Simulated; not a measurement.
How long does r²SCAN take for C6H6BF?

C6H6BF (SMILES C=CC1=CC=C(F)B1) has 14 atoms, and is taken here as neutral and with spin multiplicity 1. A run at the r²SCAN-D4/def2-SVP level (142 basis functions) finished in 6.6 s, on 2 threads of an AMD EPYC (Zen 3). Every run below took under ten seconds.

Neighbour distances include: C–F 1.35 Å, C–C 1.33 to 1.47 Å, B–C 1.57 to 1.59 Å, C–H 1.08 Å. Single points, computed with an electronic-structure code. Each one ran with 2 threads of an AMD EPYC (Zen 3).

Method     Basis                     Energy (hartree)  HOMO–LUMO gap (eV)  Wall time  Notes
r²SCAN-D4  def2-SVP (142 functions)  −356.38317        1.21                6.6 s      no search from other starts
HF         STO-3G (46 functions)     −350.21965        –                   1.3 s

No ratio is drawn from the two times, since the runs differ in settings.

The r²SCAN-D4/def2-SVP run was launched with:
    dft run input.yaml --threads 2 --pin off --max-ram 5220MiB --events-out events.jsonl --progress --plain --runs-dir runs

Each time is the wall time of a single run on a shared host, where other jobs can slow it. The times of the program are those of a development build of December 2026. Unless noted, its times include a search for a lower state from other starts. Results belong to these settings; their convergence is not shown here.
